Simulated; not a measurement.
# GaGeNH2F2 at 2 levels of theory: results, times and hardware

GaGeNH2F2 has 7 atoms, and is taken here as neutral and with spin multiplicity 1. A run at the r²SCAN-D4/def2-SVP level (116 basis functions) needed 2.2 s, on 2 threads of an Intel Xeon Platinum 8259CL (Cascade Lake). Every run below took under ten seconds.

Neighbour distances include: Ge–F 2.02 Å, Ge–N 1.77 Å, Ga–N 2.13 Å, F–H 1.01 Å. No bond of normal length joins GaGeNHF and HF, which come within 1.38 Å. Single points, computed with an electronic-structure code. Hardware for each run: 2 threads of an Intel Xeon Platinum 8259CL (Cascade Lake).
- r²SCAN-D4 (def2-SVP, 116 functions; no search from other starts): 2.2 s; energy −4256.75123 hartree, HOMO–LUMO gap 3.30 eV
- HF (STO-3G, 53 functions): 2.4 s; energy −4203.54955 hartree

No ratio is drawn from the two times, since the runs differ in settings.

The r²SCAN-D4/def2-SVP run was launched with `dft run input.yaml --threads 2 --pin off --max-ram 4350MiB --events-out events.jsonl --progress --plain --runs-dir runs`.

Each time is the wall time of a single run on a shared host, where other jobs can slow it. The program was a development build of December 2026, and later builds may differ in speed. Unless noted, its times include a search for a lower state from other starts. Results belong to these settings; their convergence is not shown here.
